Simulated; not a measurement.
# Timings for V2SiS3: PBE and r²SCAN

The system is a crystal of composition V2SiS3. A run at the r²SCAN level (12 atoms, 8×8×4 k mesh) needed 3.1 min, on 1 thread of an Intel Xeon Platinum 8375C (Ice Lake).

Cell: 12 atoms, space group P4/nmm, edges of 4.653, 4.653 and 8.933 Å, angles of 90°, 16.12 Å³ per atom. Single points with forces and stress, run with an electronic-structure code. Settings: no spin polarisation. Hardware for each run: 1 thread of an Intel Xeon Platinum 8375C (Ice Lake).

| Method | Basis | k mesh | Gap (eV) | Pressure (GPa) | Largest force (eV/Å) | Wall time | Notes |
| --- | --- | --- | --- | --- | --- | --- | --- |
| PBE | PAW, 420 eV | 6×6×4 | none | −0.4 | 0.059 | 22 s |  |
| r²SCAN | PAW, 500 eV | 8×8×4 | none | −1.4 | 0.363 | 3.1 min | also bands on a path, DOS, populations and fields on a grid |

No cost ratio is given, since the runs differ in settings.

The r²SCAN run was launched with `dft run input.yaml --threads 1 --pin off --max-ram 2560MiB --backend cpu --events-out ev --progress --plain --runs-dir out`.

Times are wall-clock times, each measured once on a shared host, where other jobs can slow it. The times of the program are those of a development build of December 2026. Results belong to these settings; their convergence is not shown here.
